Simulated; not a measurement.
# Timings for NHSOF: HF and r²SCAN

NHSOF (SMILES [O-]NSF) has 5 atoms, and is taken here with a charge of −1 and with spin multiplicity 1. A run at the r²SCAN-D4/def2-SVPD level (101 basis functions) needed 3.9 s, on 1 thread of an AMD EPYC (Zen 3).

Neighbour distances: S–F 1.97 Å, N–S 1.61 Å, N–O 1.29 Å, N–H 1.03 Å. Single points, run with an electronic-structure code. Each run used 1 thread of an AMD EPYC (Zen 3).
- r²SCAN-D4 (def2-SVPD, 101 functions; no search from other starts): 3.9 s; energy −628.16220 hartree
- HF (STO-3G, 25 functions): 0.39 s; energy −618.97406 hartree

No ratio is drawn from the two times, since the runs differ in settings.

The r²SCAN-D4/def2-SVPD run was launched with `dft run input.yaml --threads 1 --pin off --max-ram 2610MiB --events-out events.jsonl --progress --plain --runs-dir runs`.

Each time is the wall time of a single run on a host shared with other jobs, which makes it rough. The program was a development build of December 2026, and later builds may differ in speed. Unless noted, its times include a search for a lower state from other starts. The results hold for the settings shown, and need not be converged.
